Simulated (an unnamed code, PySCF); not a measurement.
# How long does CCSD(T) take for SnH3O2Cl?

SnH3O2Cl (SMILES [OH][SnH]([OH])[Cl]) has 7 atoms, and is taken here as neutral and with spin multiplicity 1. A run at the CCSD(T)/def2-SVP level (87 basis functions) finished in 31 s in the unnamed code, on 1 thread of an Arm Neoverse V1.

Neighbour distances: Sn–Cl 2.32 Å, Sn–O 1.94 to 1.95 Å, Sn–H 1.69 Å, O–H 0.96 Å. Single points, run with the unnamed code. Settings: def2-SVP (87 functions); core potential. Each run used 1 thread of an Arm Neoverse V1.

| Method | Energy (hartree) | Correlation energy (hartree) | HOMO–LUMO gap (eV) | Wall time | Notes |
| --- | --- | --- | --- | --- | --- |
| BLYP | −826.44918 | – | 4.92 | 7.2 s |  |
| PBE | −826.18780 | – | 5.01 | 7.5 s |  |
| r²SCAN | −826.52027 | – | 5.68 | 16 s |  |
| HF | −824.11278 | – | 15.24 | 3.3 s |  |
| HSE06 | −826.21948 | – | 6.93 | 9.6 s |  |
| PBE0 | −826.23536 | – | 7.72 | 9.9 s |  |
| ωB97M-V | −826.42350 | – | 12.18 | 90 s |  |
| B2PLYP | −825.98887 | – | – | 14 s | 11 frozen orbitals |
| MP2 | −824.73554 | −0.62277 | – | 3.9 s | 11 frozen orbitals |
| RPA@PBE | −825.02713 | −0.96842 | – | 13 s | 11 frozen orbitals |
| CCSD(T) | −824.77765 | −0.66487 | – | 31 s | 11 frozen orbitals |

With matching settings and hardware, B2PLYP took about 1.8 times as long as PBE, MP2 about 0.52 times and RPA@PBE about 1.8 times. A ratio under one can come from fewer iterations or a quieter host. No ratio to PBE is drawn for CCSD(T), since the runs differ in settings. MP2 gives 94 % of the correlation energy of CCSD(T).

The geometry is the same as above. Single points, run with PySCF 2.14.0. Each one ran with 1 thread of an Intel Xeon at 2.5 GHz (Skylake/Cascade Lake).

| Method | Basis | Energy (hartree) | Correlation energy (hartree) | HOMO–LUMO gap (eV) | Dipole (D) | Notes |
| --- | --- | --- | --- | --- | --- | --- |
| HF | def2-SVP (87 functions) | −824.11278 | – | 15.24 | 0.94 | core potential; also forces |
| PBE0 | def2-SVP (87 functions) | −826.23536 | – | 7.72 | 0.84 | core potential; also forces |
| B2PLYP | 3-21G (68 functions) | −6607.27882 | – | – | – | 25 frozen orbitals |
| MP2 | 3-21G (68 functions) | −6604.63639 | −0.33361 | – | – | 25 frozen orbitals; also forces |
| CCSD(T) | def2-SVP (87 functions) | −824.77765 | −0.66488 | – | – | 11 frozen orbitals; core potential |

The CCSD(T)/def2-SVP (unnamed code) run was launched with `dft run run.yaml --threads 1 --pin off --max-ram 2610MiB --events-out events.jsonl --progress --plain --runs-dir runs`.

Times are wall-clock times, each measured once on a shared host, where other jobs can slow it. The unnamed code was a development build of December 2026, and later builds may differ in speed. Unless noted, its times include a search for a lower state from other starts. The results hold for the settings shown, and need not be converged.
